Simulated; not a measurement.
CH2GaO at 3 levels of theory: results, times and hardware

CH2GaO (SMILES [CH2-][Ga+][O-]) has 5 atoms, and is taken here with a charge of −1 and with spin multiplicity 1. A run at the CCSD(T)/def2-TZVPPD level (165 basis functions) finished in 16 s, on 2 threads of an Intel Xeon 6975P-C (Granite Rapids). Every run below took under a minute.

Neighbour distances: Ga–O 1.70 Å, Ga–C 1.85 Å, C–H 1.10 Å. Single points, run with an electronic-structure code. Hardware for each run: 2 threads of an Intel Xeon 6975P-C (Granite Rapids).

Method   Basis                        Energy (hartree)  Correlation energy (hartree)  HOMO–LUMO gap (eV)  Wall time  Notes
PBE0     def2-TZVPD (149 functions)   −2039.03627       –                             3.89                1.3 s      also forces
CCSD(T)  def2-TZVPPD (165 functions)  −2037.82719       −0.70009                      –                   16 s       11 frozen orbitals

No cost ratio is given, since the runs differ in settings.

Another geometry was used too. Neighbour distances: Ga–O 1.64 Å, Ga–C 1.97 Å, C–H 1.12 Å. Single point, run with an electronic-structure code. Settings: def2-SVPD (97 functions); no search from other starts. r²SCAN-D4 took 0.66 s on 2 threads of an Intel Xeon 6975P-C (Granite Rapids). Result: energy −2038.97284 hartree, HOMO–LUMO gap 3.00 eV.

The highest filled level lies above zero in at least one run, where the extra charge is then held only by the finite basis.

The CCSD(T)/def2-TZVPPD run was launched with:
    dft run input.yaml --threads 2 --pin off --max-ram 4350MiB --events-out events.jsonl --progress --plain --runs-dir runs

Times are wall-clock times, each measured once on a shared host, where other jobs can slow it. The program was a development build of December 2026, and later builds may differ in speed. Unless noted, its times include a search for a lower state from other starts. Results belong to these settings; their convergence is not shown here.
